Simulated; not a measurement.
# What r²SCAN and CCSD(T) cost for C7H7P

C7H7P (SMILES C=Cc1ccccp1) has 15 atoms, and is taken here as neutral and with spin multiplicity 1. A run at the CCSD(T)/def2-SVP level (151 basis functions) finished in 2.9 min, on 2 threads of an AMD EPYC (Zen 3).

Neighbour distances: C–P 1.74 to 1.76 Å, C–C 1.34 to 1.47 Å, C–H 1.09 to 1.10 Å. Single points, run with an electronic-structure code. Each run used 2 threads of an AMD EPYC (Zen 3).
- MP2 (def2-TZVPP, 357 functions; 12 frozen orbitals): 84 s; energy −611.21318 hartree, correlation energy −1.25672 hartree
- CCSD(T) (def2-SVP, 151 functions; 12 frozen orbitals): 2.9 min; energy −610.68303 hartree, correlation energy −1.13703 hartree

No cost ratio is given, since the runs differ in settings.

Another geometry was used too. Neighbour distances: C–P 1.73 to 1.76 Å, C–C 1.33 to 1.46 Å, C–H 1.08 Å. Single point, run with an electronic-structure code. Settings: def2-SVP (151 functions); no search from other starts. r²SCAN-D4 took 10 s on 2 threads of an AMD EPYC (Zen 3). Result: energy −611.78668 hartree, HOMO–LUMO gap 3.35 eV.

The CCSD(T)/def2-SVP run was launched with `dft run input.yaml --threads 2 --pin off --max-ram 5220MiB --events-out events.jsonl --progress --plain --runs-dir runs`.

Times are wall-clock times, each measured once on a shared host, where other jobs can slow it. The times of the program are those of a development build of December 2026. Unless noted, its times include a search for a lower state from other starts. Results belong to these settings; their convergence is not shown here.
